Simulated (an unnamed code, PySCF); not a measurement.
# The cost of calculations on CH6GeO2Si

CH6GeO2Si (SMILES O=[CH][GeH2][O][SiH3]) has 11 atoms, and is taken here as neutral and with spin multiplicity 1. A run at the CCSD(T)/def2-SVP level (122 basis functions) took 16 s in the unnamed code, on 2 threads of an Intel Xeon at 2.7 GHz.

Neighbour distances include: Ge–O 1.78 Å, Ge–C 2.00 Å, Si–O 1.66 Å, C–O 1.20 Å. NMR calculations, run with PySCF 2.14.0 (with in-house routines). Settings: pcSseg-2 (298 functions); density fitting. Hardware for each run: 1 thread of an Arm Neoverse N1.

| Method | Mean C shielding (ppm) | Mean H shielding (ppm) | HOMO–LUMO gap (eV) |
| --- | --- | --- | --- |
| BLYP | −76.3 | 24.87 | 2.91 |
| PBE | −72.9 | 24.57 | 2.85 |
| B3LYP | −72.0 | 25.06 | 4.94 |
| PBE0 | −67.0 | 24.87 | 5.40 |
| WP04 | −77.5 | 25.90 | 4.42 |

At the same numerical settings on the same kind of machine, PBE0 took about as long as PBE.

Another geometry was used too. Neighbour distances include: Ge–O 1.79 Å, Ge–C 2.01 Å, Si–O 1.66 Å, C–O 1.20 Å. Single points, computed with the unnamed code. Each run used 2 threads of an Intel Xeon at 2.7 GHz.

| Method | Basis | Energy (hartree) | Correlation energy (hartree) | Wall time | Notes |
| --- | --- | --- | --- | --- | --- |
| MP2 | def2-TZVPP (267 functions) | −2556.51893 | −1.00040 | 8.4 s | 17 frozen orbitals |
| CCSD(T) | def2-SVP (122 functions) | −2555.79539 | −0.88345 | 16 s | 17 frozen orbitals |

No ratio is drawn from the two times, since the runs differ in settings.

Another geometry was used too. Neighbour distances include: Ge–O 1.74 Å, Ge–C 2.01 Å, Si–O 1.63 Å, C–O 1.20 Å. Single point, run with the unnamed code. Settings: def2-SVP (122 functions); no search from other starts. r²SCAN-D4 took 3.3 s on 2 threads of an Intel Xeon at 2.7 GHz. Result: energy −2558.03883 hartree.

The CCSD(T)/def2-SVP run was launched with `dft run input.yaml --threads 2 --pin off --max-ram 4350MiB --events-out events.jsonl --progress --plain --runs-dir runs`.

Each time is the wall time of a single run on a shared host, where other jobs can slow it. The unnamed code was a development build of December 2026, and later builds may differ in speed. Unless noted, its times include a search for a lower state from other starts. Results belong to these settings; their convergence is not shown here.
